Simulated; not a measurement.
Ge13Si11O48: results and run times by method

The system is a periodic cell of composition Ge13Si11O48. A run at the HSE06 level (72 atoms, 1×1×1 k mesh) took 5.8 min, on 7 threads of an Arm Neoverse V2. Every run below took under ten minutes.

Starting cell: 72 atoms, space group P1, edges of 9.946, 9.946 and 11.162 Å, angles of 90°, 90° and 120°, 13.28 Å³ per atom. Relaxation of the atoms and part of the cell, run with an electronic-structure code. Further output: populations. Settings: plane waves to 420 eV with PAW; a 1×1×1 shifted k mesh; no spin polarisation. PBEsol took 1.8 min on 7 threads of an Arm Neoverse V2. Result: relaxed volume 13.20 Å³/atom, gap 4.77 eV.

Another cell: 72 atoms, space group P1, edges of 9.923, 9.957 and 11.104 Å, angles of 90°, 90° and 120°, 13.20 Å³ per atom. Single point with forces, populations and analysis of states, run with an electronic-structure code. Settings: plane waves to 420 eV with PAW; a 1×1×1 k mesh; no spin polarisation. HSE06 took 5.8 min on 7 threads of an Arm Neoverse V2. Result: gap 6.04 eV, largest force 0.436 eV/Å.

The HSE06 run was launched with:
    dft run in.yaml --threads 7 --pin off --max-ram 13300MiB --runs-dir r --events-out ev --progress --plain

Each time is the wall time of a single run on a shared host, where other jobs can slow it. The times of the program are those of a development build of December 2026. Gaps are read on the k mesh, which can miss the band edges. The 1×1×1 mesh is coarse, and a denser one would cost more. The results hold for the settings shown, and need not be converged.
